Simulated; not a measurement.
What PBE and PBE0 cost for C18H38S

C18H38S (SMILES CCCCCCCCCCCCCCCCCCS) has 57 atoms, and is taken here as neutral and with spin multiplicity 3, which need not be its ground state. A run at the PBE0-D4/def2-TZVP level (823 basis functions) finished in 7.5 s, on one NVIDIA H100 GPU and 2 threads of an AMD EPYC 7R13 (Zen 3).

Neighbour distances: C–S 1.84 Å, C–C 1.53 to 1.54 Å, S–H 1.36 Å, C–H 1.11 to 1.12 Å. Single points, run with an electronic-structure code. Settings: def2-TZVP (823 functions); unrestricted; no search from other starts; density fitting. Each run used one NVIDIA H100 GPU and 2 threads of an AMD EPYC 7R13 (Zen 3).

Method   Energy (hartree)  Wall time  Notes
PBE-D4   −1105.94585       5.5 s      started from an earlier run
PBE0-D4  −1106.10706       7.5 s

No ratio is drawn from the two times, since the runs differ in settings.

The PBE0-D4 run was launched with:
    dft run in.yaml --threads 2 --pin off --events-out ev --progress --plain --max-ram 22528MiB --backend cuda --devices 0, --max-vram 18GiB

Times are wall-clock times, each measured once on a shared host, where other jobs can slow it. Other jobs may have used the GPU too. The program was a development build of December 2026, and later builds may differ in speed. Results belong to these settings; their convergence is not shown here.
